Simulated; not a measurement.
# How long does r²SCAN take for CsAgF3?

The system is a crystal of composition CsAgF3. A relaxation of cell and atoms at the r²SCAN level (10 atoms, 6×6×6 k mesh) took 35 s, on 4 threads of an Intel Xeon 6975P-C (Granite Rapids).

Starting cell: 10 atoms, space group I4/mcm, edges of 6.261 Å, angles of 117.6°, 117.6° and 94.3°, 17.94 Å³ per atom. Relaxations of cell and atoms, computed with an electronic-structure code. Settings: no spin polarisation.

| Method | Basis | k mesh | Relaxed volume (Å³/atom) | Gap (eV) | Wall time | Hardware |
| --- | --- | --- | --- | --- | --- | --- |
| PBE | PAW, 420 eV | 8×8×8 | 19.01 | none | 2.8 min | 1 thread, Intel Xeon 6975P-C (Granite Rapids) |
| r²SCAN | PAW (an earlier set), 500 eV | 6×6×6 | 17.57 | none | 35 s | 4 threads, Intel Xeon 6975P-C (Granite Rapids) |

No ratio is drawn from the two times, since the runs differ in hardware and settings.

The r²SCAN run was launched with `dft run input.yaml --threads 4 --pin off --max-ram 10240MiB --backend cpu --events-out ev --progress --plain --runs-dir out`.

Times are wall-clock times, each measured once on a host shared with other jobs, which makes it rough. The times of the program are those of a development build of December 2026. Results belong to these settings; their convergence is not shown here.
